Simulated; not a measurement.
# How long does PBE0 take for SiN3H7?

SiN3H7 (SMILES N[SiH](N)N) has 11 atoms, and is taken here as neutral and with spin multiplicity 3, which need not be its ground state. A run at the PBE0/def2-TZVPD level (217 basis functions) finished in 64 s, on 2 threads of an Arm Neoverse V1.

Neighbour distances: Si–N 1.72 to 1.73 Å, Si–H 1.50 Å, N–H 1.01 Å. Single point, computed with an electronic-structure code. Settings: def2-TZVPD (217 functions); unrestricted. PBE0 took 64 s on 2 threads of an Arm Neoverse V1. Result: energy −457.61828 hartree.

Another geometry was used too. Neighbour distances: Si–N 1.73 Å, Si–H 1.46 Å, N–H 1.01 Å. Single point, run with an electronic-structure code. Settings: def2-SVP (95 functions); unrestricted; no search from other starts. r²SCAN-D4 took 5.7 s on 2 threads of an Arm Neoverse V1. Result: energy −457.47056 hartree.

The PBE0/def2-TZVPD run was launched with `dft run input.yaml --threads 2 --pin off --max-ram 5220MiB --events-out events.jsonl --progress --plain --runs-dir runs`.

Times are wall-clock times, each measured once on a shared host, where other jobs can slow it. The times of the program are those of a development build of December 2026. Unless noted, its times include a search for a lower state from other starts. The results hold for the settings shown, and need not be converged.
